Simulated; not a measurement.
# Timings for CH5Al2Cl: HF and r²SCAN

CH5Al2Cl (SMILES [AlH2][CH2][AlH][Cl]) has 9 atoms, and is taken here as neutral and with spin multiplicity 1. A run at the r²SCAN-D4/def2-SVP level (93 basis functions) needed 1.5 s, on 1 thread of an Intel Xeon 6975P-C (Granite Rapids). Every run below took under ten seconds.

Neighbour distances: Al–Cl 2.02 Å, Al–C 1.99 Å, Al–H 1.54 to 1.55 Å, C–H 1.11 Å. Single points, computed with an electronic-structure code. Each one ran with 1 thread of an Intel Xeon 6975P-C (Granite Rapids).
- r²SCAN-D4 (def2-SVP, 93 functions; no search from other starts): 1.5 s; energy −985.78737 hartree, HOMO–LUMO gap 4.95 eV
- HF (STO-3G, 37 functions): 0.14 s; energy −973.02130 hartree

No ratio is drawn from the two times, since the runs differ in settings.

The r²SCAN-D4/def2-SVP run was launched with `dft run input.yaml --threads 1 --pin off --max-ram 2610MiB --events-out events.jsonl --progress --plain --runs-dir runs`.

Times are wall-clock times, each measured once on a shared host, where other jobs can slow it. The times of the program are those of a development build of December 2026. Unless noted, its times include a search for a lower state from other starts. Results belong to these settings; their convergence is not shown here.
